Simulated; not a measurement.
# Ge2Te3F2: results and run times by method

The system is a crystal of composition Ge2Te3F2. A run at the r²SCAN level (7 atoms, 6×6×6 k mesh) took 68 s, on 1 thread of an Intel Xeon 6975P-C (Granite Rapids).

Cell: 7 atoms, space group Imm2, edges of 7.787 Å, angles of 123.8°, 76.6° and 132.5°, 40.19 Å³ per atom. Single points with forces and stress, computed with an electronic-structure code. Settings: a 6×6×6 k mesh; no spin polarisation. Each run used 1 thread of an Intel Xeon 6975P-C (Granite Rapids).

| Method | Basis | Gap (eV) | Pressure (GPa) | Largest force (eV/Å) | Wall time | Notes |
| --- | --- | --- | --- | --- | --- | --- |
| PBE | PAW, 420 eV | 1.00 | 0.0 | 0.003 | 5.2 min | also bands on a path, DOS, Bader charges, populations and fields on a grid |
| r²SCAN | PAW, 500 eV | 1.23 | −1.3 | 0.638 | 68 s |  |

No ratio is drawn from the two times, since the runs differ in settings.

The r²SCAN run was launched with `dft run input.yaml --threads 1 --pin off --max-ram 2560MiB --backend cpu --events-out ev --progress --plain --runs-dir out`.

Times are wall-clock times, each measured once on a shared host, where other jobs can slow it. The program was a development build of December 2026, and later builds may differ in speed. Gaps are read on the k mesh, which can miss the band edges. Results belong to these settings; their convergence is not shown here.
